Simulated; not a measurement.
# How long does HSE06 take for K4Mg3ZnF12?

The system is a periodic cell of composition K4Mg3ZnF12. A run at the HSE06 level (40 atoms, 1×1×1 k mesh) finished in 53 s, on 7 threads of an Arm Neoverse V2.

Cell: 40 atoms, space group P4/mmm, edges of 8.016 Å, angles of 90°, 12.88 Å³ per atom. Single point with forces, populations and analysis of states, run with an electronic-structure code. Settings: plane waves to 420 eV with PAW; a 1×1×1 k mesh; no spin polarisation. HSE06 took 53 s on 7 threads of an Arm Neoverse V2. Result: gap 8.10 eV, largest force 0.092 eV/Å.

Starting cell: 40 atoms, edges of 8.020 Å, angles of 90°, 12.90 Å³ per atom. Relaxation of the atoms and part of the cell, run with an electronic-structure code. Further output: populations. Settings: plane waves to 420 eV with PAW; a 1×1×1 shifted k mesh; no spin polarisation; symmetry off. PBEsol took 16 s on 7 threads of an Arm Neoverse V2. Result: relaxed volume 12.88 Å³/atom, gap 6.26 eV.

The HSE06 run was launched with `dft run in.yaml --threads 7 --pin off --max-ram 13300MiB --runs-dir r --events-out ev --progress --plain`.

Each time is the wall time of a single run on a host shared with other jobs, which makes it rough. The times of the program are those of a development build of December 2026. Gaps are read on the k mesh, which can miss the band edges. The 1×1×1 mesh is coarse, and a denser one would cost more. The results hold for the settings shown, and need not be converged.
